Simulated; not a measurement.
# What PBE and PBE0 cost for Sn11PH22

Sn11PH22 has 34 atoms, and is taken here with a charge of −1 and with spin multiplicity 3, which need not be its ground state. A run at the PBE0-D4/def2-TZVP level (719 basis functions) finished in 17 s, on one NVIDIA H100 GPU and 2 threads of an AMD EPYC 7R13 (Zen 3). Every run below took under a minute.

Neighbour distances: Sn–Sn 2.81 to 2.86 Å, Sn–P 2.56 to 2.78 Å, Sn–H 1.73 to 1.75 Å, P–H 1.44 Å. Single points, computed with an electronic-structure code. Settings: def2-TZVP (719 functions); unrestricted; no search from other starts; density fitting; core potential. Each run used one NVIDIA H100 GPU and 2 threads of an AMD EPYC 7R13 (Zen 3).

| Method | Energy (hartree) | Wall time | Notes |
| --- | --- | --- | --- |
| PBE-D4 | −2711.83129 | 14 s | started from an earlier run |
| BHLYP-D4 | −2711.26457 | 19 s | started from an earlier run |
| PBE0-D4 | −2711.97396 | 17 s |  |

No ratio to PBE-D4 is drawn for BHLYP-D4 or PBE0-D4, because of different settings or a start from an earlier run. The highest filled level lies above zero in at least one run, where the extra charge is then held only by the finite basis.

The PBE0-D4 run was launched with `dft run in.yaml --threads 2 --pin off --events-out ev --progress --plain --max-ram 32768MiB --backend cuda --devices 0, --max-vram 18GiB`.

Each time is the wall time of a single run on a host shared with other jobs, which makes it rough. Other jobs may have used the GPU too. The program was a development build of December 2026, and later builds may differ in speed. Results belong to these settings; their convergence is not shown here.
